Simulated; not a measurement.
# What PBE and CCSD(T) cost for MgO2

MgO2 has 3 atoms, and is taken here with a charge of −1 and with spin multiplicity 4, which need not be its ground state. A run at the CCSD(T)/def2-TZVPPD level (115 basis functions) needed 11 s, on 4 threads of an Arm Neoverse V1, building on an earlier run. Every run below took under a minute.

Neighbour distances: Mg–O 1.93 to 1.94 Å. Single points, run with an electronic-structure code. Settings: unrestricted; started from an earlier run. Hardware for each run: 4 threads of an Arm Neoverse V1.

| Method | Basis | Energy (hartree) | Correlation energy (hartree) | Wall time | Notes |
| --- | --- | --- | --- | --- | --- |
| PBE-D4 | def2-TZVPD (115 functions) | −350.23974 | – | 3.7 s | no search from other starts |
| B97M-V | def2-TZVPD (115 functions) | −350.42614 | – | 24 s | no search from other starts |
| r²SCAN-D4 | def2-TZVPD (115 functions) | −350.42551 | – | 12 s | no search from other starts |
| HF | def2-TZVPD (115 functions) | −349.38736 | – | 0.85 s | no search from other starts |
| B3LYP-D4 | def2-TZVPD (115 functions) | −350.54832 | – | 2.7 s | no search from other starts |
| LC-ωPBE | def2-TZVPD (115 functions) | −350.35433 | – | 2.4 s | no search from other starts |
| PBE0-D4 | def2-TZVPD (115 functions) | −350.25587 | – | 6.5 s |  |
| B2PLYP | def2-TZVPD (115 functions) | −350.36310 | – | 2.9 s | 3 frozen orbitals; no search from other starts |
| MP2 | def2-TZVPD (115 functions) | −349.96618 | −0.57881 | 0.75 s | 3 frozen orbitals; no search from other starts |
| RPA@PBE | def2-TZVPD (115 functions) | −350.29504 | −0.97204 | 5.0 s | 3 frozen orbitals; no search from other starts |
| CCSD(T) | def2-TZVPPD (115 functions) | −350.00921 | −0.62184 | 11 s | 3 frozen orbitals; no search from other starts |

No ratio to PBE-D4/def2-TZVPD is drawn for the higher levels, because of different settings or a start from an earlier run. The highest filled level lies above zero in at least one run, where the extra charge is then held only by the finite basis.

The CCSD(T)/def2-TZVPPD run was launched with `dft run in.yaml --threads 4 --pin off --events-out ev --progress --plain --max-ram 3916MiB`.

Each time is the wall time of a single run on a host shared with other jobs, which makes it rough. The times of the program are those of a development build of December 2026. Unless noted, its times include a search for a lower state from other starts. The results hold for the settings shown, and need not be converged.
